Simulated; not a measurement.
# How long does CCSDT(Q) take for BSiHCl?

BSiHCl has 4 atoms, and is taken here with a charge of +1 and with spin multiplicity 1. A run at the CCSDT(Q)/cc-pVDZ level (55 basis functions) finished in 27 s, on 1 thread of an Intel Xeon Platinum 8259CL (Cascade Lake).

Neighbour distances: Si–Cl 2.04 Å, B–Si 2.01 Å, Si–H 1.49 Å. Single points, computed with an electronic-structure code.

| Method | Basis | Energy (hartree) | Correlation energy (hartree) | Wall time | Hardware | Notes |
| --- | --- | --- | --- | --- | --- | --- |
| LDA | cc-pVTZ (112 functions) | −771.78344 | – | 11 s | 1 thread, AMD EPYC 7R13 (Zen 3) | unrestricted |
| PBE | cc-pVTZ (112 functions) | −774.35413 | – | 23 s | 1 thread, AMD EPYC 7R13 (Zen 3) | unrestricted |
| r²SCAN | cc-pVTZ (112 functions) | −774.66016 | – | 47 s | 1 thread, AMD EPYC 7R13 (Zen 3) | unrestricted; also forces |
| HF | cc-pVTZ (112 functions) | −773.34675 | – | 13 s | 1 thread, AMD EPYC 7R13 (Zen 3) | unrestricted |
| B3LYP | cc-pVTZ (112 functions) | −774.76964 | – | 20 s | 1 thread, AMD EPYC 7R13 (Zen 3) | unrestricted |
| PBE0 | cc-pVTZ (112 functions) | −774.42138 | – | 23 s | 1 thread, AMD EPYC 7R13 (Zen 3) | unrestricted; also forces |
| ωB97M-V | cc-pVTZ (112 functions) | −774.67378 | – | 44 s | 1 thread, AMD EPYC 7R13 (Zen 3) | unrestricted; also forces |
| B2PLYP | cc-pVTZ (112 functions) | −774.45585 | – | 21 s | 1 thread, AMD EPYC 7R13 (Zen 3) | 11 frozen orbitals; unrestricted |
| MP2 | def2-SVP (55 functions) | −773.27938 | −0.23789 | 13 s | 1 thread, Intel Xeon Platinum 8259CL (Cascade Lake) | 11 frozen orbitals; unrestricted; also forces |
| RPA@PBE | cc-pVTZ (112 functions) | −773.92169 | −0.61599 | 27 s | 1 thread, AMD EPYC 7R13 (Zen 3) | 11 frozen orbitals; unrestricted |
| CCSD(T) | cc-pVDZ (55 functions) | −773.60259 | −0.29328 | 44 s | 1 thread, Intel Xeon Platinum 8259CL (Cascade Lake) | 11 frozen orbitals; unrestricted; also forces |
| CCSDT(Q) | cc-pVDZ (55 functions) | −773.60262 | −0.32246 | 27 s | 1 thread, Intel Xeon Platinum 8259CL (Cascade Lake) | 11 frozen orbitals |

No ratio to PBE/cc-pVTZ is drawn for the higher levels, because of different hardware or settings or searches for a lower state. ⟨S²⟩ of the unrestricted determinant reaches 0.93, against 0.00 for a pure spin state.

The CCSDT(Q)/cc-pVDZ run was launched with `dft run in.yaml --threads 1 --pin off --events-out ev --progress --plain --max-ram 2393MiB`.

Times are wall-clock times, each measured once on a host shared with other jobs, which makes it rough. The times of the program are those of a development build of December 2026. Unless noted, its times include a search for a lower state from other starts. The results hold for the settings shown, and need not be converged.
